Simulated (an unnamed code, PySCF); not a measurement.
The cost of calculations on C4H9P

C4H9P (SMILES CPC1CC1) has 14 atoms, and is taken here as neutral and with spin multiplicity 1. An NMR calculation at the PBE0/pcSseg-1 level (137 basis functions) took 12 s in PySCF, on 1 thread of an AMD EPYC 7R43 (Zen 3).

Neighbour distances: C–P 1.84 to 1.85 Å, C–C 1.49 to 1.50 Å, P–H 1.40 Å, C–H 1.08 to 1.09 Å. NMR calculations, run with PySCF 2.14.0 (with in-house routines). Settings: pcSseg-1 (137 functions); density fitting. Hardware for each run: 1 thread of an AMD EPYC 7R43 (Zen 3).

Method     Mean C shielding (ppm)  Mean H shielding (ppm)  HOMO–LUMO gap (eV)  Wall time  Notes
BP86       174.1                   30.43                   6.04                8.9 s      continuum solvent, tetrahydrofuran
BHandHLYP  180.1                   30.79                   9.69                11 s
PBE0       179.3                   30.55                   7.85                12 s       also field gradients

No ratio to BP86 is drawn for BHandHLYP or PBE0, since the runs differ in settings.

Another geometry was used too. Neighbour distances: C–P 1.84 to 1.85 Å, C–C 1.50 Å, P–H 1.40 Å, C–H 1.08 to 1.09 Å. Single point, computed with the unnamed code. Settings: def2-SVP (119 functions); no search from other starts. r²SCAN-D4 result: energy −498.80951 hartree.

The r²SCAN-D4/def2-SVP run was launched with:
    dft run input.yaml --threads 2 --pin off --max-ram 4350MiB --events-out events.jsonl --progress --plain --runs-dir runs

Each time is the wall time of a single run on a host shared with other jobs, which makes it rough. The unnamed code was a development build of December 2026. The results hold for the settings shown, and need not be converged.
